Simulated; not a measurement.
# C18H8S8 at 2 levels of theory: results, times and hardware

C18H8S8 (SMILES Sc1cc2sc(-c3cc4sc(-c5cc6sc(S)cc6s5)cc4s3)cc2s1) has 34 atoms, and is taken here as neutral and with spin multiplicity 3, which need not be its ground state. A run at the PBE0-D4/def2-TZVP level (902 basis functions) finished in 33 s, on one NVIDIA H100 GPU and 2 threads of an AMD EPYC 7R13 (Zen 3). Every run below took under a minute.

Neighbour distances: C–S 1.74 to 1.77 Å, C–C 1.39 to 1.44 Å, S–H 1.37 Å, C–H 1.10 Å. Single points, run with an electronic-structure code. Settings: def2-TZVP (902 functions); unrestricted; no search from other starts; density fitting. Each run used one NVIDIA H100 GPU and 2 threads of an AMD EPYC 7R13 (Zen 3).

| Method | Energy (hartree) | Wall time | Notes |
| --- | --- | --- | --- |
| PBE-D4 | −3874.43535 | 19 s | started from an earlier run |
| PBE0-D4 | −3874.69302 | 33 s |  |

No cost ratio is given, since the runs differ in settings.

The PBE0-D4 run was launched with `dft run in.yaml --threads 2 --pin off --events-out ev --progress --plain --max-ram 32768MiB --backend cuda --devices 0, --max-vram 18GiB`.

Times are wall-clock times, each measured once on a shared host, where other jobs can slow it. Other jobs may have used the GPU too. The times of the program are those of a development build of December 2026. Results belong to these settings; their convergence is not shown here.
